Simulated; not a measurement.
The cost of calculations on LiBeNO3

LiBeNO3 (SMILES [Li][O][Be-]1[O]N=[O+]1) has 6 atoms, and is taken here as neutral and with spin multiplicity 1. A run at the CCSD(T)/def2-TZVPP level (162 basis functions) finished in 46 s, on 2 threads of an Arm Neoverse V2. Every run below took under a minute.

Neighbour distances: N–O 1.27 Å, Be–O 1.39 to 1.72 Å, Li–O 1.63 Å. Single points, computed with an electronic-structure code. Hardware for each run: 2 threads of an Arm Neoverse V2.

Method   Basis                       Energy (hartree)  Correlation energy (hartree)  HOMO–LUMO gap (eV)  Dipole (D)  Wall time  Notes
PBE0     def2-TZVPD (196 functions)  −302.54866        –                             5.09                7.23        3.6 s      also forces
CCSD(T)  def2-TZVPP (162 functions)  −302.36231        −1.06266                      –                   –           46 s       4 frozen orbitals

No ratio is drawn from the two times, since the runs differ in settings.

The CCSD(T)/def2-TZVPP run was launched with:
    dft run input.yaml --threads 2 --pin off --max-ram 4350MiB --events-out events.jsonl --progress --plain --runs-dir runs

Each time is the wall time of a single run on a shared host, where other jobs can slow it. The times of the program are those of a development build of December 2026. Unless noted, its times include a search for a lower state from other starts. The results hold for the settings shown, and need not be converged.
